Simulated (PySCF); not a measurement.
# CH7B2NS at 2 levels of theory: results, times and hardware

CH7B2NS (SMILES BNBSC) has 12 atoms, and is taken here as neutral and with spin multiplicity 1. A run at the B97M-D3(BJ)/6-31G** level (109 basis functions) finished in 2.3 min in PySCF, on 1 thread of an Intel Xeon at 2.5 GHz (Skylake/Cascade Lake). Every run below took under five minutes.

Neighbour distances include: C–S 1.83 Å, B–S 1.77 Å, B–N 1.40 to 1.43 Å, N–H 1.01 Å. Single point with forces, run with PySCF 2.14.0. Settings: 6-31G** (109 functions); density fitting with def2-universal-jkfit. B97M-D3(BJ) took 2.3 min on 1 thread of an Intel Xeon at 2.5 GHz (Skylake/Cascade Lake). Result: energy −545.14550 hartree, HOMO–LUMO gap 5.02 eV, dipole 1.27 D.

Another geometry was used too. Neighbour distances include: C–S 1.82 Å, B–S 1.89 Å, B–N 1.52 to 1.53 Å, N–H 1.04 Å. Single point, run with PySCF 2.14.0. Settings: 3-21G (63 functions); density fitting. HF took 4.2 s on 1 thread of an Intel Xeon at 2.5 GHz (Skylake/Cascade Lake). Result: energy −540.52501 hartree, HOMO–LUMO gap 11.60 eV, dipole 1.81 D.

The B97M-D3(BJ)/6-31G** run was launched with `OMP_NUM_THREADS=1 python run.py`.

Times are wall-clock times, each measured once on a host shared with other jobs, which makes it rough. Results belong to these settings; their convergence is not shown here.
